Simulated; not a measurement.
# C4H7BOSi at 2 levels of theory: results, times and hardware

C4H7BOSi (SMILES OC1=CB([SiH3])C=C1) has 14 atoms, and is taken here as neutral and with spin multiplicity 1. A run at the r²SCAN-D4/def2-SVP level (137 basis functions) finished in 1.8 s, on 2 threads of an Intel Xeon 6975P-C (Granite Rapids). Every run below took under ten seconds.

Neighbour distances include: B–Si 1.95 Å, C–O 1.34 Å, C–C 1.33 to 1.49 Å, B–C 1.54 to 1.60 Å. Single points, computed with an electronic-structure code. Each one ran with 2 threads of an Intel Xeon 6975P-C (Granite Rapids).

| Method | Basis | Energy (hartree) | HOMO–LUMO gap (eV) | Wall time | Notes |
| --- | --- | --- | --- | --- | --- |
| r²SCAN-D4 | def2-SVP (137 functions) | −545.68377 | 1.89 | 1.8 s | no search from other starts |
| HF | STO-3G (46 functions) | −537.44452 | – | 0.30 s |  |

No ratio is drawn from the two times, since the runs differ in settings.

The r²SCAN-D4/def2-SVP run was launched with `dft run input.yaml --threads 2 --pin off --max-ram 5220MiB --events-out events.jsonl --progress --plain --runs-dir runs`.

Times are wall-clock times, each measured once on a host shared with other jobs, which makes it rough. The program was a development build of December 2026, and later builds may differ in speed. Unless noted, its times include a search for a lower state from other starts. Results belong to these settings; their convergence is not shown here.
